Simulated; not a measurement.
# Timings for CsI: PBE, HSE06 and more

The system is a crystal of composition CsI. A run at the HSE06 level (8 atoms, 2×4×2 k mesh) took 6.0 min, on 4 threads of an Arm Neoverse V2. Every run below took under ten minutes.

Cell: 8 atoms, space group Fm-3m, edges of 11.011, 5.505 and 7.786 Å, angles of 90°, 58.99 Å³ per atom. Single points with forces, stress and bands on a path, computed with an electronic-structure code. Settings: no spin polarisation. Each one ran with 4 threads of an Arm Neoverse V2.

| Method | Basis | k mesh | Gap (eV) | Pressure (GPa) | Wall time | Notes |
| --- | --- | --- | --- | --- | --- | --- |
| PBE | PAW, 420 eV | 2×6×4 | 3.93 | 0.2 | 29 s |  |
| r²SCAN | PAW, 500 eV | 2×6×4 | 4.48 | 0.0 | 29 s |  |
| HSE06 | PAW, 420 eV | 2×4×2 | 4.89 | 0.1 | 6.0 min |  |
| PBE0 | PAW, 420 eV | 2×4×2 | 5.59 | 0.1 | 5.8 min | also fields on a grid |

No ratio to PBE is drawn for r²SCAN, HSE06 or PBE0, since the runs differ in settings.

Starting cell: 8 atoms, space group Fm-3m, edges of 11.107, 5.552 and 7.863 Å, angles of 90°, 60.60 Å³ per atom. Relaxation of cell and atoms, computed with an electronic-structure code. Further output: fields on a grid. Settings: plane waves to 500 eV with PAW; a 2×4×4 k mesh; no spin polarisation. r²SCAN took 71 s on 4 threads of an Arm Neoverse V2. Result: relaxed volume 58.99 Å³/atom, gap 4.48 eV.

The HSE06 run was launched with `dft run input.yaml --threads 4 --pin off --max-ram 5529MiB --backend cpu --events-out ev --progress --plain --runs-dir out`.

Each time is the wall time of a single run on a shared host, where other jobs can slow it. The times of the program are those of a development build of December 2026. Gaps are read on the k mesh, which can miss the band edges. Results belong to these settings; their convergence is not shown here.
